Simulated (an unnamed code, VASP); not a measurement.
How long does HSE06 take for B32N32H?

The system is a supercell of composition B32N32H. A run at the HSE06 level (65 atoms, 1×1×1 shifted k mesh) finished in 15 min in VASP, with 1 MPI rank on an AMD EPYC 9R45 (Zen 5).

Cell: 65 atoms, edges of 7.212 Å, angles of 90°, 5.77 Å³ per atom. Single points with forces, stress and populations, run with VASP 6.6.1. Settings: plane waves to 520 eV with PAW (B, H, N); a 1×1×1 shifted k mesh; spin-polarised; symmetry off. Each one ran with 1 MPI rank on an AMD EPYC 9R45 (Zen 5).

Method  Gap (eV)  Pressure (GPa)  Largest force (eV/Å)  Net moment (μB)  Wall time  Notes
PBEsol  1.23      3.3             0.016                 1.00             3.4 min
r²SCAN  2.25      5.3             0.125                 1.00             31 min
HSE06   2.96      −0.6            0.088                 1.00             15 min     PRECFOCK = Fast; also fields on a grid

No ratio to PBEsol is drawn for r²SCAN or HSE06, since the runs differ in settings. The gap is 1.73 eV wider with HSE06 than with PBEsol. The times of r²SCAN and HSE06 include a first step with PBE, which took 9.7 min and 3.1 min.

Starting cell: 65 atoms, edges of 7.212 Å, angles of 90°, 5.77 Å³ per atom. Its atoms' positions may differ from those above. Relaxation of the atoms, computed with the unnamed code. Further output: populations and analysis of states. Settings: plane waves to 420 eV with PAW; a 1×1×1 shifted k mesh; spin-polarised; symmetry off. HSE06 result: gap 2.92 eV, net moment 1.00 μB.

Each step of the HSE06 (VASP) run was launched with:
    mpirun -np 1 vasp_std > vasp.out

Times are wall-clock times, each measured once on a host shared with other jobs, which makes it rough. Gaps lie between the cell's highest filled and lowest empty level on the k mesh. The 1×1×1 mesh is coarse, and a denser one would cost more. The results hold for the settings shown, and need not be converged.
